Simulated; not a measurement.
# Zn47O47: results and run times by method

The system is a supercell of composition Zn47O47. A run at the HSE06 level (94 atoms, 1×1×1 shifted k mesh) finished in 56 s, on one NVIDIA GB300 GPU and 8 threads of an Arm Neoverse V2. Every run below took under five minutes.

Cell: 94 atoms, edges of 9.690, 11.189 and 10.429 Å, angles of 90°, 12.03 Å³ per atom. Single points with forces, populations and analysis of states, run with an electronic-structure code. Settings: a 1×1×1 shifted k mesh; no spin polarisation; symmetry off.

| Method | Basis | Gap (eV) | Largest force (eV/Å) | Wall time | Hardware |
| --- | --- | --- | --- | --- | --- |
| LDA | PAW, 420 eV | 1.53 | 0.261 | 4.9 s | 1 × NVIDIA H100 + 4 threads, AMD EPYC 7R13 (Zen 3) |
| PBE | PAW, 420 eV | 1.60 | 0.229 | 5.7 s | 1 × NVIDIA H100 + 4 threads, AMD EPYC 7R13 (Zen 3) |
| r²SCAN | PAW, 500 eV | 1.95 | 0.077 | 8.7 s | 1 × NVIDIA H100 + 4 threads, AMD EPYC 7R13 (Zen 3) |
| HSE06 | PAW, 420 eV | 3.14 | 0.114 | 56 s | 1 × NVIDIA GB300 + 8 threads, Arm Neoverse V2 |
| PBE0 | PAW, 420 eV | 3.88 | 0.116 | 66 s | 1 × NVIDIA H100 + 4 threads, AMD EPYC 7R13 (Zen 3) |

No ratio to PBE is drawn for r²SCAN, HSE06 or PBE0, because of different hardware or settings or a GPU on a shared host. From PBE to HSE06 the gap goes from 1.60 to 3.14 eV.

The HSE06 run was launched with `dft run in.yaml --threads 8 --pin off --max-ram 118750MiB --runs-dir r --events-out ev --progress --plain --backend cuda --devices 0,`.

Times are wall-clock times, each measured once on a host shared with other jobs, which makes it rough. Other jobs may have used the GPU too. The times of the program are those of a development build of December 2026. Gaps lie between the cell's highest filled and lowest empty level on the k mesh. Results belong to these settings; their convergence is not shown here.
